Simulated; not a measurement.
# C2H11NSeSi2: results and run times by method

C2H11NSeSi2 (SMILES CN(C)[SiH2][Se][SiH3]) has 17 atoms, and is taken here as neutral and with spin multiplicity 1. A run at the CCSD(T)/def2-SVP level (165 basis functions) needed 52 s, on 4 threads of an Arm Neoverse V2. Every run below took under a minute.

Neighbour distances include: Si–Se 2.30 to 2.31 Å, Si–N 1.75 Å, C–N 1.45 Å, Si–H 1.50 to 1.51 Å. Single points, run with an electronic-structure code. Each one ran with 4 threads of an Arm Neoverse V2.

| Method | Basis | Energy (hartree) | Correlation energy (hartree) | Wall time | Notes |
| --- | --- | --- | --- | --- | --- |
| MP2 | def2-TZVPP (379 functions) | −3115.52687 | −1.09616 | 13 s | 22 frozen orbitals |
| CCSD(T) | def2-SVP (165 functions) | −3114.78142 | −1.00385 | 52 s | 22 frozen orbitals |

No cost ratio is given, since the runs differ in settings.

Another geometry was used too. Neighbour distances include: Si–Se 2.27 to 2.29 Å, Si–N 1.71 Å, C–N 1.44 Å, Si–H 1.45 to 1.47 Å. Single point, computed with an electronic-structure code. Settings: def2-SVP (165 functions); no search from other starts. r²SCAN-D4 took 2.4 s on 4 threads of an Arm Neoverse V2. Result: energy −3117.45224 hartree.

The CCSD(T)/def2-SVP run was launched with `dft run input.yaml --threads 4 --pin off --max-ram 7830MiB --events-out events.jsonl --progress --plain --runs-dir runs`.

Each time is the wall time of a single run on a shared host, where other jobs can slow it. The program was a development build of December 2026, and later builds may differ in speed. Unless noted, its times include a search for a lower state from other starts. Results belong to these settings; their convergence is not shown here.
